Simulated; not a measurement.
# Timings for C4H8N2Si2: r²SCAN, CCSD(T) and more

C4H8N2Si2 (SMILES [SiH3]c1ccnc([SiH3])n1) has 16 atoms, and is taken here as neutral and with spin multiplicity 1. A run at the CCSD(T)/def2-SVP level (160 basis functions) finished in 4.4 min, on 2 threads of an AMD EPYC (Zen 3). Every run below took under five minutes.

Neighbour distances include: Si–C 1.91 Å, C–N 1.34 to 1.36 Å, C–C 1.40 to 1.41 Å, Si–H 1.50 to 1.51 Å. Single points, computed with an electronic-structure code. Hardware for each run: 2 threads of an AMD EPYC (Zen 3).
- MP2 (def2-TZVPP, 382 functions; 16 frozen orbitals): 1.8 min; energy −844.25052 hartree, correlation energy −1.26394 hartree
- CCSD(T) (def2-SVP, 160 functions; 16 frozen orbitals): 4.4 min; energy −843.63009 hartree, correlation energy −1.14232 hartree

No cost ratio is given, since the runs differ in settings.

Another geometry was used too. Neighbour distances include: Si–C 1.89 to 1.90 Å, C–N 1.32 to 1.33 Å, C–C 1.39 Å, Si–H 1.46 to 1.47 Å. Single point, run with an electronic-structure code. Settings: def2-SVP (160 functions); no search from other starts. r²SCAN-D4 took 14 s on 2 threads of an AMD EPYC (Zen 3). Result: energy −845.11454 hartree, HOMO–LUMO gap 3.52 eV.

The CCSD(T)/def2-SVP run was launched with `dft run input.yaml --threads 2 --pin off --max-ram 5220MiB --events-out events.jsonl --progress --plain --runs-dir runs`.

Times are wall-clock times, each measured once on a shared host, where other jobs can slow it. The times of the program are those of a development build of December 2026. Unless noted, its times include a search for a lower state from other starts. Results belong to these settings; their convergence is not shown here.
